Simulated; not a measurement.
# FeZn2Sb2: results and run times by method

The system is a crystal of composition FeZn2Sb2. A relaxation of cell and atoms at the r²SCAN level (5 atoms, 6×6×4 k mesh) took 3.3 min, on 1 thread of a virtual AMD Turin (Zen 5). Every run below took under five minutes.

Starting cell: 5 atoms, space group P-3m1, edges of 4.250, 4.250 and 7.142 Å, angles of 90°, 90° and 120°, 22.34 Å³ per atom. Relaxation of cell and atoms, computed with an electronic-structure code. Further output: populations. Settings: plane waves to 500 eV with PAW; a 6×6×4 k mesh; spin-polarised. r²SCAN took 3.3 min on 1 thread of a virtual AMD Turin (Zen 5). Result: relaxed volume 21.36 Å³/atom, no gap, net moment 3.47 μB.

Starting cell: 5 atoms, space group P-3m1, edges of 4.221, 4.221 and 7.027 Å, angles of 90°, 90° and 120°, 21.69 Å³ per atom. Relaxation of cell and atoms, run with an electronic-structure code. Further output: populations. Settings: plane waves to 420 eV with PAW; a 6×6×4 k mesh; spin-polarised. PBEsol took 3.0 min on 1 thread of an Arm Neoverse V1. Result: relaxed volume 19.75 Å³/atom, no gap, net moment 2.37 μB.

The r²SCAN run was launched with `dft run input.yaml --threads 1 --pin off --max-ram 2560MiB --backend cpu --events-out ev --progress --plain --runs-dir out`.

Each time is the wall time of a single run on a shared host, where other jobs can slow it. The program was a development build of December 2026, and later builds may differ in speed. With spin, its times can include a search for a lower state. Some runs may not have reached the lowest state. Results belong to these settings; their convergence is not shown here.
